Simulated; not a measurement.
# Al4Bi3N at 3 levels of theory: results, times and hardware

The system is a crystal of composition Al4Bi3N. A run at the HSE06 level (8 atoms, 4×4×4 k mesh) took 71 s, on one NVIDIA H100 GPU and 2 threads of an AMD EPYC 7R13 (Zen 3). Every run below took under five minutes.

Cell: 8 atoms, space group I-42m, edges of 7.026 Å, angles of 130.3°, 130.3° and 72.9°, 24.61 Å³ per atom. Single points with forces, stress and bands on a path, computed with an electronic-structure code. Settings: no spin polarisation.

| Method | Basis | k mesh | Gap (eV) | Pressure (GPa) | Largest force (eV/Å) | Wall time | Hardware | Notes |
| --- | --- | --- | --- | --- | --- | --- | --- | --- |
| PBE | PAW, 420 eV | 6×6×6 | none | 1.6 | 0.097 | 18 s | 2 threads, AMD EPYC 7R13 (Zen 3) |  |
| r²SCAN | PAW, 500 eV | 6×6×6 | none | 0.0 | 0.001 | 20 s | 2 threads, AMD EPYC 7R13 (Zen 3) | also fields on a grid |
| HSE06 | PAW, 420 eV | 4×4×4 | none | −0.6 | 0.037 | 71 s | 1 × NVIDIA H100 + 2 threads, AMD EPYC 7R13 (Zen 3) |  |

No ratio to PBE is drawn for r²SCAN or HSE06, since the runs differ in hardware or settings.

Starting cell: 8 atoms, space group I-42m, edges of 7.068 Å, angles of 130°, 130° and 73.4°, 25.28 Å³ per atom. Relaxation of cell and atoms, computed with an electronic-structure code. Settings: plane waves to 500 eV with PAW; a 6×6×6 k mesh; no spin polarisation. r²SCAN took 71 s on 2 threads of an AMD EPYC 7R13 (Zen 3). Result: relaxed volume 24.61 Å³/atom, no gap.

The r²SCAN (relaxation) run was launched with `dft run input.yaml --threads 2 --pin off --max-ram 29491MiB --backend cpu --events-out ev --progress --plain --runs-dir out`.

Each time is the wall time of a single run on a host shared with other jobs, which makes it rough. Other jobs may have used the GPU too. The times of the program are those of a development build of December 2026. The results hold for the settings shown, and need not be converged.
